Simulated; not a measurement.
# The cost of calculations on GeSiNI

GeSiNI (SMILES N#[Si][Ge][I]) has 4 atoms, and is taken here as neutral and with spin multiplicity 1. A run at the r²SCAN-D4/def2-SVP level (90 basis functions) needed 5.1 s, on 1 thread of an Intel Xeon at 2.5 GHz (Skylake/Cascade Lake).

Neighbour distances: Ge–I 2.57 Å, Ge–Si 2.48 Å, Si–N 1.57 Å. Single points, run with an electronic-structure code. Each run used 1 thread of an Intel Xeon at 2.5 GHz (Skylake/Cascade Lake).
- r²SCAN-D4 (def2-SVP, 90 functions; no search from other starts; core potential): 5.1 s; energy −2718.54021 hartree
- HF (STO-3G, 59 functions): 4.8 s; energy −9241.64540 hartree

No ratio is drawn from the two times, since the runs differ in settings.

The r²SCAN-D4/def2-SVP run was launched with `dft run input.yaml --threads 1 --pin off --max-ram 2610MiB --events-out events.jsonl --progress --plain --runs-dir runs`.

Times are wall-clock times, each measured once on a shared host, where other jobs can slow it. The program was a development build of December 2026, and later builds may differ in speed. Unless noted, its times include a search for a lower state from other starts. The results hold for the settings shown, and need not be converged.
